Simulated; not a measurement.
# How long does r²SCAN take for C2H2LiSi?

C2H2LiSi (SMILES [CH-]=[C]1[Li-][SiH+]1) has 6 atoms, and is taken here with a charge of −1 and with spin multiplicity 1. A run at the r²SCAN-D4/def2-SVPD level (92 basis functions) needed 6.0 s, on 1 thread of an AMD EPYC (Zen 3).

Neighbour distances include: Si–C 1.84 Å, Li–Si 2.09 Å, C–C 1.19 Å, Li–C 2.23 Å. Single points, run with an electronic-structure code. Each run used 1 thread of an AMD EPYC (Zen 3).

| Method | Basis | Energy (hartree) | Wall time | Notes |
| --- | --- | --- | --- | --- |
| r²SCAN-D4 | def2-SVPD (92 functions) | −374.01712 | 6.0 s | no search from other starts |
| HF | STO-3G (26 functions) | −368.56188 | 1.5 s |  |

No ratio is drawn from the two times, since the runs differ in settings.

The r²SCAN-D4/def2-SVPD run was launched with `dft run input.yaml --threads 1 --pin off --max-ram 2610MiB --events-out events.jsonl --progress --plain --runs-dir runs`.

Each time is the wall time of a single run on a host shared with other jobs, which makes it rough. The program was a development build of December 2026, and later builds may differ in speed. Unless noted, its times include a search for a lower state from other starts. The results hold for the settings shown, and need not be converged.
